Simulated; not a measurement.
# Timings for AlSi2H5O: HF and r²SCAN

AlSi2H5O has 9 atoms, and is taken here with a charge of +1 and with spin multiplicity 2. A run at the r²SCAN-D4/def2-SVP level (93 basis functions) needed 5.1 s, on 2 threads of an Intel Xeon at 2.7 GHz. Every run below took under ten seconds.

Neighbour distances include: Al–Si 2.49 Å, Si–O 1.55 Å, Al–O 1.83 Å, Si–H 1.45 to 1.49 Å. Single points, run with an electronic-structure code. Settings: unrestricted. Hardware for each run: 2 threads of an Intel Xeon at 2.7 GHz.
- r²SCAN-D4 (def2-SVP, 93 functions; no search from other starts): 5.1 s; energy −898.87835 hartree
- HF (STO-3G, 37 functions): 3.6 s; energy −886.75816 hartree

No ratio is drawn from the two times, since the runs differ in settings.

The r²SCAN-D4/def2-SVP run was launched with `dft run input.yaml --threads 2 --pin off --max-ram 4350MiB --events-out events.jsonl --progress --plain --runs-dir runs`.

Times are wall-clock times, each measured once on a host shared with other jobs, which makes it rough. The program was a development build of December 2026, and later builds may differ in speed. Unless noted, its times include a search for a lower state from other starts. Results belong to these settings; their convergence is not shown here.
